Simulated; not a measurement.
# How long does CCSD(T) take for CH3AlNSi?

CH3AlNSi has 7 atoms, and is taken here with a charge of −1 and with spin multiplicity 1. A run at the CCSD(T)/def2-TZVPPD level (221 basis functions) finished in 77 s, on 2 threads of an AMD EPYC 7R43 (Zen 3).

Neighbour distances include: Si–N 1.76 Å, Si–C 1.78 Å, Al–C 1.89 Å, N–H 1.01 Å. Single points, computed with an electronic-structure code. Settings: def2-TZVPPD (221 functions). Hardware for each run: 2 threads of an AMD EPYC 7R43 (Zen 3).
- PBE-D4: 3.2 s; energy −626.25064 hartree
- r²SCAN-D4: 6.0 s; energy −626.53118 hartree
- B3LYP-D4: 4.4 s; energy −626.70035 hartree
- PBE0-D4: 4.4 s; energy −626.29845 hartree, HOMO–LUMO gap 3.62 eV
- ωB97M-V: 14 s; energy −626.57327 hartree
- CCSD(T) (12 frozen orbitals): 77 s; energy −625.56799 hartree, correlation energy −0.62537 hartree

With matching settings and hardware, r²SCAN-D4 took about 1.9 times as long as PBE-D4, ωB97M-V about 4.2 times and CCSD(T) about 24 times.

The CCSD(T) run was launched with `dft run in.yaml --threads 2 --pin off --events-out ev --progress --plain --max-ram 4352MiB`.

Times are wall-clock times, each measured once on a shared host, where other jobs can slow it. The times of the program are those of a development build of December 2026. Unless noted, its times include a search for a lower state from other starts. The results hold for the settings shown, and need not be converged.
